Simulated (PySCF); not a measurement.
Timings for C5H7GaS: KT2 and PBE0

C5H7GaS (SMILES Cc1cs[c]([GaH2])c1) has 14 atoms, and is taken here as neutral and with spin multiplicity 1. A TDDFT calculation at the PBE0/def2-SVPD level (221 basis functions) needed 35 s in PySCF, on 1 thread of an Arm Neoverse V2. Every run below took under a minute.

Neighbour distances include: Ga–C 1.98 Å, C–S 1.72 to 1.74 Å, C–C 1.36 to 1.49 Å, Ga–H 1.57 Å. TDDFT calculations with polarisability and fields on a grid, computed with PySCF 2.14.0 (with in-house routines). Settings: density fitting. Hardware for each run: 1 thread of an Arm Neoverse V2.

Method  Basis                      Lowest singlet excitation (eV)  HOMO–LUMO gap (eV)  Wall time  Notes
KT2     6-31G* (134 functions)     3.76                            3.26                25 s       6 singlets; Tamm–Dancoff
PBE0    def2-SVPD (221 functions)  4.39                            5.14                35 s       6 singlets and 2 triplets

No cost ratio is given, since the runs differ in settings.

Times are wall-clock times, each measured once on a shared host, where other jobs can slow it. Results belong to these settings; their convergence is not shown here.
